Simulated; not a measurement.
How long does r²SCAN take for Ni16Al8O12?

The system is an interface cell of composition Ni16Al8O12. A relaxation of the atoms at the r²SCAN+rVV10 level (36 atoms, 9×9×1 k mesh) needed 6.2 min, on one NVIDIA H100 GPU and 4 threads of an AMD EPYC 7R13 (Zen 3). Every run below took under ten minutes.

Starting cell: 36 atoms, edges of 4.754, 4.754 and 28.642 Å, angles of 90°, 90° and 120°. Relaxation of the atoms, run with an electronic-structure code. Further output: populations. Settings: plane waves to 500 eV with PAW (an earlier set); a 9×9×1 k mesh; spin-polarised. r²SCAN+rVV10 took 6.2 min on one NVIDIA H100 GPU and 4 threads of an AMD EPYC 7R13 (Zen 3). Result: no gap, net moment 11.53 μB.

Another structure of this composition, at the start: 36 atoms, edges of 4.781, 4.781 and 28.706 Å, angles of 90°, 90° and 120°. Relaxation of the atoms, run with an electronic-structure code. Further output: populations. Settings: plane waves to 420 eV with PAW (an earlier set); a 6×6×1 k mesh; spin-polarised. PBE-D3(BJ) took 2.2 min on one NVIDIA H100 GPU and 4 threads of an AMD EPYC 7R13 (Zen 3). Result: no gap, net moment 9.74 μB.

Times are wall-clock times, each measured once on a shared host, where other jobs can slow it. Other jobs may have used the GPU too. The program was a development build of December 2026, and later builds may differ in speed. With spin, its times can include a search for a lower state. Some runs may not have reached the lowest state. The results hold for the settings shown, and need not be converged.
